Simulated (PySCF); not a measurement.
# C5H10GeO at 2 levels of theory: results, times and hardware

C5H10GeO (SMILES [GeH3][CH]1CC2OC2C1) has 17 atoms, and is taken here as neutral and with spin multiplicity 1. A run at the PBE0/def2-SVP level (166 basis functions) finished in 11 s in PySCF, on 1 thread of an Arm Neoverse V1.

Neighbour distances include: Ge–C 2.00 Å, C–O 1.40 Å, C–C 1.46 to 1.53 Å, Ge–H 1.49 to 1.51 Å. NMR calculation with field gradients, run with PySCF 2.14.0 (with in-house routines). Settings: pcSseg-1 (193 functions); density fitting; continuum solvent, acetonitrile. WP04 took 31 s on 1 thread of an Arm Neoverse V1. Result: mean C shielding 133.9 ppm, mean H shielding 29.50 ppm, HOMO–LUMO gap 8.36 eV.

The geometry is the same as above. Single point, run with PySCF 2.14.0 (with in-house routines). Settings: def2-SVP (166 functions); density fitting; continuum solvent, acetonitrile. PBE0 took 11 s on 1 thread of an Arm Neoverse V1. Result: energy −2347.69628 hartree, HOMO–LUMO gap 8.83 eV, dipole 3.63 D.

Times are wall-clock times, each measured once on a host shared with other jobs, which makes it rough. Results belong to these settings; their convergence is not shown here.
